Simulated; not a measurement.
# Timings for CuGa64As64: PBEsol and HSE06

The system is a supercell of composition CuGa64As64 with a charge of +1 per cell. A run at the HSE06 level (129 atoms, 1×1×1 shifted k mesh) finished in 6.3 min, on one NVIDIA GB300 GPU and 8 threads of an Arm Neoverse V2. Every run below took under ten minutes.

Cell: 129 atoms, edges of 16.009 Å, angles of 60°, 22.49 Å³ per atom. Single point with forces, populations and analysis of states, computed with an electronic-structure code. Settings: plane waves to 420 eV with PAW; a 1×1×1 shifted k mesh; no spin polarisation; symmetry off. HSE06 took 6.3 min on one NVIDIA GB300 GPU and 8 threads of an Arm Neoverse V2. Result: largest force 0.119 eV/Å.

At one k point in this cell, the results of HSE06 may be off.

Starting cell: 129 atoms, edges of 16.009 Å, angles of 60°, 22.49 Å³ per atom. Its atoms' positions may differ from those above. Relaxation of the atoms, computed with an electronic-structure code. Further output: populations. Settings: plane waves to 420 eV with PAW; a 1×1×1 shifted k mesh; no spin polarisation; symmetry off. PBEsol took 28 s on one NVIDIA GB300 GPU and 8 threads of an Arm Neoverse V2. Result: gap 0.88 eV.

The HSE06 run was launched with `dft run in.yaml --threads 8 --pin off --max-ram 118750MiB --runs-dir r --events-out ev --progress --plain --backend cuda --devices 0,`.

Times are wall-clock times, each measured once on a host shared with other jobs, which makes it rough. Other jobs may have used the GPU too. The program was a development build of December 2026, and later builds may differ in speed. Gaps lie between the cell's highest filled and lowest empty level on the k mesh. Results belong to these settings; their convergence is not shown here.
